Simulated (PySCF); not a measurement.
# The cost of calculations on C5H4ClFSe

C5H4ClFSe (SMILES Cc1[se]cc(Cl)c1F) has 12 atoms, and is taken here as neutral and with spin multiplicity 1. An NMR calculation at the PBE0/pcseg-1 level (149 basis functions) needed 29 s in PySCF, on 1 thread of an Arm Neoverse V1. Every run below took under a minute.

Neighbour distances include: C–Se 1.85 to 1.87 Å, C–Cl 1.72 Å, C–F 1.34 Å, C–C 1.36 to 1.49 Å. NMR calculations, computed with PySCF 2.14.0 (with in-house routines). Settings: density fitting. Hardware for each run: 1 thread of an Arm Neoverse V1.
- BP86 (pcSseg-1, 187 functions; continuum solvent, tetrahydrofuran): 19 s; mean C shielding 70.5 ppm, mean H shielding 27.85 ppm, HOMO–LUMO gap 4.09 eV
- PBE0 (pcseg-1, 149 functions; continuum solvent, dimethylsulfoxide): 29 s; mean C shielding 81.8 ppm, mean H shielding 27.84 ppm, HOMO–LUMO gap 5.99 eV

No cost ratio is given, since the runs differ in settings.

Each time is the wall time of a single run on a host shared with other jobs, which makes it rough. Results belong to these settings; their convergence is not shown here.
